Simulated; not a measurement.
C2H3AlF2 at 7 levels of theory: results, times and hardware

C2H3AlF2 has 8 atoms, and is taken here with a charge of +1 and with spin multiplicity 2. A run at the CCSD(T)/def2-SVP level (89 basis functions) finished in 46 s, on 1 thread of an Arm Neoverse V1. Every run below took under a minute.

Neighbour distances: Al–F 1.63 Å, Al–C 2.05 Å, C–C 1.35 Å, C–H 1.10 to 1.11 Å. Single points, computed with an electronic-structure code. Settings: def2-SVP (89 functions); unrestricted. Each one ran with 1 thread of an Arm Neoverse V1.

Method   Energy (hartree)  Correlation energy (hartree)  Wall time  Notes
PBE      −519.16584        –                             4.5 s
r²SCAN   −519.44340        –                             11 s
HF       −517.78822        –                             2.2 s
B3LYP    −519.62067        –                             5.7 s
ωB97M-V  −519.49487        –                             32 s
MP2      −518.43975        −0.65153                      1.9 s      9 frozen orbitals
CCSD(T)  −518.49036        −0.70214                      46 s       9 frozen orbitals

No ratio to PBE is drawn for the higher levels, because of different settings or searches for a lower state. MP2 gives 93 % of the correlation energy of CCSD(T).

The CCSD(T) run was launched with:
    dft run in.yaml --threads 1 --pin off --max-ram 3480MiB --events-out events.jsonl --progress --plain --runs-dir runs

Times are wall-clock times, each measured once on a shared host, where other jobs can slow it. The times of the program are those of a development build of December 2026. Unless noted, its times include a search for a lower state from other starts. Results belong to these settings; their convergence is not shown here.
